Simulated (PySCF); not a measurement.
C14H23N: results and run times by method

C14H23N (SMILES CC(C)c1cccc(C(C)C)c1N(C)C) has 38 atoms, and is taken here as neutral and with spin multiplicity 1. An NMR calculation at the PBE0/pcSseg-2 level (862 basis functions) finished in 2.3 min in PySCF, on 2 threads of an Arm Neoverse V1. Every run below took under five minutes.

Neighbour distances: C–N 1.42 to 1.44 Å, C–C 1.39 to 1.53 Å, C–H 1.09 to 1.11 Å. NMR calculations, run with PySCF 2.14.0 (with in-house routines). Settings: pcSseg-2 (862 functions); density fitting. Each one ran with 2 threads of an Arm Neoverse V1.

Method  Mean C shielding (ppm)  Mean H shielding (ppm)  HOMO–LUMO gap (eV)  Wall time
KT3     104.6                   28.76                   3.81                82 s
PBE0    102.4                   28.63                   5.82                2.3 min

No cost ratio is given, since the runs differ in settings.

Times are wall-clock times, each measured once on a shared host, where other jobs can slow it. The results hold for the settings shown, and need not be converged.
